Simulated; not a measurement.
# Si7H2 at 3 levels of theory: results, times and hardware

Si7H2 has 9 atoms, and is taken here with a charge of −1 and with spin multiplicity 2. A run at the PBE0-D4/def2-TZVPD level (319 basis functions) needed 24 s, on 4 threads of an Arm Neoverse V1.

Neighbour distances: Si–Si 2.30 to 2.63 Å, Si–H 1.50 Å. Single points, computed with an electronic-structure code. Settings: def2-TZVPD (319 functions); unrestricted; no search from other starts. Each one ran with 4 threads of an Arm Neoverse V1.

| Method | Energy (hartree) | Wall time | Notes |
| --- | --- | --- | --- |
| PBE-D4 | −2026.75084 | 13 s | started from an earlier run |
| LC-ωPBE | −2026.99473 | 23 s | started from an earlier run |
| PBE0-D4 | −2026.91160 | 24 s |  |

No ratio to PBE-D4 is drawn for LC-ωPBE or PBE0-D4, because of different settings or a start from an earlier run. The highest filled level lies above zero in at least one run, where the extra charge is then held only by the finite basis.

The PBE0-D4 run was launched with `dft run in.yaml --threads 4 --pin off --events-out ev --progress --plain --max-ram 4787MiB`.

Times are wall-clock times, each measured once on a shared host, where other jobs can slow it. The times of the program are those of a development build of December 2026. Results belong to these settings; their convergence is not shown here.
